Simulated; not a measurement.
# How long does CCSD(T) take for CHCuO?

CHCuO has 4 atoms, and is taken here as neutral and with spin multiplicity 1. A run at the CCSD(T)/def2-TZVPP level (140 basis functions) took 25 s, on 1 thread of an Arm Neoverse N1. Every run below took under a minute.

Neighbour distances: Cu–O 2.01 Å, C–O 1.14 Å, Cu–H 1.48 Å. Single points, computed with an electronic-structure code. Hardware for each run: 1 thread of an Arm Neoverse N1.
- PBE0 (def2-TZVPD, 134 functions; also forces): 8.4 s; energy −1754.08093 hartree, HOMO–LUMO gap 4.30 eV, dipole 4.02 D
- CCSD(T) (def2-TZVPP, 140 functions; 7 frozen orbitals): 25 s; energy −1753.43527 hartree, correlation energy −1.17544 hartree

No ratio is drawn from the two times, since the runs differ in settings.

Another geometry was used too. Neighbour distances: Cu–O 1.71 Å, C–O 1.14 Å, Cu–H 1.43 Å. Single point, run with an electronic-structure code. Settings: def2-SVP (64 functions); no search from other starts. r²SCAN-D4 took 2.6 s on 1 thread of an Arm Neoverse N1. Result: energy −1753.99066 hartree.

The CCSD(T)/def2-TZVPP run was launched with `dft run input.yaml --threads 1 --pin off --max-ram 2610MiB --events-out events.jsonl --progress --plain --runs-dir runs`.

Times are wall-clock times, each measured once on a shared host, where other jobs can slow it. The program was a development build of December 2026, and later builds may differ in speed. Unless noted, its times include a search for a lower state from other starts. Results belong to these settings; their convergence is not shown here.
